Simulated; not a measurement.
# What PBE and PBE0 cost for C44H42

C44H42 has 86 atoms, and is taken here with a charge of +1 and with spin multiplicity 2. A run at the PBE0-D4/def2-SVP level (826 basis functions) finished in 16 s, on one NVIDIA H100 GPU and 4 threads of an AMD EPYC 7R13 (Zen 3).

Neighbour distances: C–C 1.53 to 1.56 Å, C–H 1.10 to 1.11 Å. Single points, run with an electronic-structure code. Settings: def2-SVP (826 functions); unrestricted; no search from other starts; density fitting. Hardware for each run: one NVIDIA H100 GPU and 4 threads of an AMD EPYC 7R13 (Zen 3).
- PBE-D4 (started from an earlier run): 10 s; energy −1698.76407 hartree
- PBE0-D4: 16 s; energy −1699.03048 hartree

No cost ratio is given, since the runs differ in settings.

The PBE0-D4 run was launched with `dft run in.yaml --threads 4 --pin off --events-out ev --progress --plain --max-ram 46080MiB --backend cuda --devices 0, --max-vram 37GiB`.

Times are wall-clock times, each measured once on a shared host, where other jobs can slow it. Other jobs may have used the GPU too. The program was a development build of December 2026, and later builds may differ in speed. The results hold for the settings shown, and need not be converged.
